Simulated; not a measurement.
# How long does HSE06 take for GaSi53H?

The system is a supercell of composition GaSi53H. A run at the HSE06 level (55 atoms, 1×1×1 shifted k mesh) took 18 s, on one NVIDIA H100 GPU and 2 threads of an AMD EPYC 7R13 (Zen 3), building on an earlier run. Every run below took under a minute.

Cell: 55 atoms, edges of 11.603 Å, angles of 60°, 20.08 Å³ per atom. Single points with forces, run with an electronic-structure code. Settings: no spin polarisation. Each one ran with one NVIDIA H100 GPU and 2 threads of an AMD EPYC 7R13 (Zen 3).
- PBE (plane waves to 420 eV with PAW (an earlier set); 2×2×2 shifted mesh; started from an earlier run; also populations and analysis of states): 10 s; gap 0.87 eV, largest force 0.020 eV/Å
- r²SCAN (plane waves to 500 eV with PAW (an earlier set); 2×2×2 shifted mesh): 8.0 s; gap 1.08 eV, largest force 0.187 eV/Å
- HSE06 (plane waves to 420 eV with PAW (an earlier set); 1×1×1 shifted mesh; started from an earlier run; also populations and analysis of states): 18 s; largest force 0.450 eV/Å

No ratio to PBE is drawn for r²SCAN or HSE06, since the runs differ in settings. At one k point in this cell, the results of HSE06 may be off.

Times are wall-clock times, each measured once on a shared host, where other jobs can slow it. Other jobs may have used the GPU too. The times of the program are those of a development build of December 2026. Gaps lie between the cell's highest filled and lowest empty level on the k mesh. Results belong to these settings; their convergence is not shown here.
